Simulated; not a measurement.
What LDA and CCSD(T) cost for C2H12BNSi2

C2H12BNSi2 (SMILES BN([SiH2]C)[SiH2]C) has 18 atoms, and is taken here as neutral and with spin multiplicity 1. A run at the CCSD(T)/def2-SVP level (152 basis functions) took 25 s, on 4 threads of an Arm Neoverse V1. Every run below took under a minute.

Neighbour distances include: Si–N 1.76 Å, Si–C 1.86 Å, B–N 1.40 Å, Si–H 1.48 to 1.49 Å. Single points, computed with an electronic-structure code. Hardware for each run: 4 threads of an Arm Neoverse V1.

Method     Basis                       Energy (hartree)  Correlation energy (hartree)  HOMO–LUMO gap (eV)  Dipole (D)  Wall time  Notes
LDA        def2-TZVPP (376 functions)  −738.31698        –                             5.34                –           2.9 s
revPBE-D4  def2-TZVPP (376 functions)  −742.05453        –                             5.56                –           4.6 s
B97M-V     def2-TZVPP (376 functions)  −742.05370        –                             6.06                –           21 s
r²SCAN-D4  def2-TZVPP (376 functions)  −742.04264        –                             6.09                0.92        11 s       also forces
HSE06-D4   def2-TZVPP (376 functions)  −741.72910        –                             6.89                –           8.5 s
LC-ωPBE    def2-TZVPP (376 functions)  −741.91098        –                             12.59               –           6.5 s
PBE0-D4    def2-TZVPP (376 functions)  −741.75393        –                             7.67                –           8.0 s
PBE-QIDH   def2-TZVPP (376 functions)  −741.55561        –                             –                   –           15 s       14 frozen orbitals
MP2        def2-TZVPP (376 functions)  −740.83102        −0.92159                      –                   –           10 s       14 frozen orbitals
RPA@PBE    def2-TZVPP (376 functions)  −741.47018        −1.63386                      –                   –           14 s       14 frozen orbitals
CCSD(T)    def2-SVP (152 functions)    −740.37315        −0.85497                      –                   –           25 s       14 frozen orbitals

At the same numerical settings on the same kind of machine, PBE-QIDH/def2-TZVPP took about 5.1 times as long as LDA/def2-TZVPP, MP2/def2-TZVPP about 3.5 times and RPA@PBE/def2-TZVPP about 4.9 times. No ratio to LDA/def2-TZVPP is drawn for r²SCAN-D4/def2-TZVPP or CCSD(T)/def2-SVP, since the runs differ in settings.

The CCSD(T)/def2-SVP run was launched with:
    dft run in.yaml --threads 4 --pin off --events-out ev --progress --plain --max-ram 11315MiB

Times are wall-clock times, each measured once on a shared host, where other jobs can slow it. The times of the program are those of a development build of December 2026. Unless noted, its times include a search for a lower state from other starts. The results hold for the settings shown, and need not be converged.
